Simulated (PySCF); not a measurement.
# C5H7ErO2 at 2 levels of theory: results, times and hardware

C5H7ErO2 has 15 atoms, and is taken here as neutral and with spin multiplicity 1. A run at the M06-L level (166 basis functions) needed 66 s in PySCF, on 4 threads of an Intel Xeon at 2.5 GHz (Skylake/Cascade Lake), building on an earlier run. Every run below took under five minutes.

Neighbour distances include: Er–O 2.02 Å, Er–C 2.66 to 2.67 Å, C–C 1.41 to 1.42 Å, O–H 0.95 Å. Single points with forces, computed with PySCF 2.14.0. Settings: Er lcecp-1-SVP with ECP57, C def2-SVP, H def2-SVP, O def2-SVP (166 functions); density fitting; 11 f electrons in the core, outside the multiplicity; started from an earlier run. Each one ran with 4 threads of an Intel Xeon at 2.5 GHz (Skylake/Cascade Lake).

| Method | Energy (hartree) | HOMO–LUMO gap (eV) | Dipole (D) | Wall time |
| --- | --- | --- | --- | --- |
| M06-L | −383.30511 | 4.59 | 0.99 | 66 s |
| TPSS | −383.39950 | 3.84 | 0.74 | 55 s |

No cost ratio is given, because of a start from an earlier run.

The M06-L run was launched with `OMP_NUM_THREADS=4 python run.py`.

Times are wall-clock times, each measured once on a shared host, where other jobs can slow it. Results belong to these settings; their convergence is not shown here.
